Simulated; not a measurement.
Timings for B4As3P: PBE, HSE06 and more

The system is a crystal of composition B4As3P. A run at the HSE06 level (8 atoms, 4×4×4 k mesh) finished in 2.2 min, on 4 threads of an Arm Neoverse V2. Every run below took under five minutes.

Cell: 8 atoms, space group I-42m, edges of 5.780 Å, angles of 131.8°, 131.8° and 70.5°, 13.15 Å³ per atom. Single points with forces, stress and bands on a path, run with an electronic-structure code. Settings: no spin polarisation. Each run used 4 threads of an Arm Neoverse V2.

Method  Basis        k mesh  Gap (eV)  Pressure (GPa)  Largest force (eV/Å)  Wall time
PBE     PAW, 420 eV  8×8×8   1.17      2.0             0.067                 13 s
r²SCAN  PAW, 500 eV  8×8×8   1.36      0.0             0.001                 16 s
HSE06   PAW, 420 eV  4×4×4   1.84      −1.2            0.007                 2.2 min
PBE0    PAW, 420 eV  4×4×4   2.51      −1.3            0.011                 2.0 min

No ratio to PBE is drawn for r²SCAN, HSE06 or PBE0, since the runs differ in settings.

Starting cell: 8 atoms, space group I-42m, edges of 5.807 Å, angles of 131.8°, 131.8° and 70.5°, 13.33 Å³ per atom. Relaxation of cell and atoms, run with an electronic-structure code. Further output: fields on a grid. Settings: plane waves to 500 eV with PAW; an 8×8×8 k mesh; no spin polarisation. r²SCAN took 70 s on 4 threads of an Arm Neoverse V2. Result: relaxed volume 13.15 Å³/atom, gap 1.36 eV.

The HSE06 run was launched with:
    dft run input.yaml --threads 4 --pin off --max-ram 6451MiB --backend cpu --events-out ev --progress --plain --runs-dir out

Each time is the wall time of a single run on a shared host, where other jobs can slow it. The program was a development build of December 2026, and later builds may differ in speed. Gaps are read on the k mesh, which can miss the band edges. Results belong to these settings; their convergence is not shown here.
